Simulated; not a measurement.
# BSiPF3: results and run times by method

BSiPF3 (SMILES F[B-](=[P])[Si+](F)F) has 6 atoms, and is taken here as neutral and with spin multiplicity 2. A run at the r²SCAN-D4/def2-SVP level (92 basis functions) took 4.5 s, on 2 threads of an Arm Neoverse V2. Every run below took under ten seconds.

Neighbour distances: Si–F 1.60 to 1.61 Å, B–P 1.81 Å, B–Si 1.90 Å, B–F 1.37 Å. Single points, computed with an electronic-structure code. Settings: unrestricted. Hardware for each run: 2 threads of an Arm Neoverse V2.

| Method | Basis | Energy (hartree) | Wall time | Notes |
| --- | --- | --- | --- | --- |
| r²SCAN-D4 | def2-SVP (92 functions) | −954.65947 | 4.5 s | no search from other starts |
| HF | STO-3G (38 functions) | −941.00350 | 0.90 s |  |

No cost ratio is given, since the runs differ in settings. ⟨S²⟩ of the unrestricted determinant reaches 1.54, against 0.75 for a pure spin state.

The r²SCAN-D4/def2-SVP run was launched with `dft run input.yaml --threads 2 --pin off --max-ram 4350MiB --events-out events.jsonl --progress --plain --runs-dir runs`.

Times are wall-clock times, each measured once on a shared host, where other jobs can slow it. The program was a development build of December 2026, and later builds may differ in speed. Unless noted, its times include a search for a lower state from other starts. The results hold for the settings shown, and need not be converged.
